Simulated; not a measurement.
# What HF and r²SCAN cost for CH6OSiTe

CH6OSiTe (SMILES CO[SiH2][TeH]) has 10 atoms, and is taken here as neutral and with spin multiplicity 1. A run at the r²SCAN-D4/def2-SVP level (102 basis functions) needed 3.0 s, on 2 threads of an Intel Xeon at 2.5 GHz (Skylake/Cascade Lake). Every run below took under ten seconds.

Neighbour distances include: Si–Te 2.48 Å, Si–O 1.62 Å, C–O 1.39 Å, Te–H 1.64 Å. Single points, computed with an electronic-structure code. Each run used 2 threads of an Intel Xeon at 2.5 GHz (Skylake/Cascade Lake).

| Method | Basis | Energy (hartree) | Wall time | Notes |
| --- | --- | --- | --- | --- |
| r²SCAN-D4 | def2-SVP (102 functions) | −674.31151 | 3.0 s | no search from other starts; core potential |
| HF | STO-3G (52 functions) | −6947.50968 | 1.1 s |  |

No ratio is drawn from the two times, since the runs differ in settings.

The r²SCAN-D4/def2-SVP run was launched with `dft run input.yaml --threads 2 --pin off --max-ram 4350MiB --events-out events.jsonl --progress --plain --runs-dir runs`.

Each time is the wall time of a single run on a shared host, where other jobs can slow it. The times of the program are those of a development build of December 2026. Unless noted, its times include a search for a lower state from other starts. The results hold for the settings shown, and need not be converged.
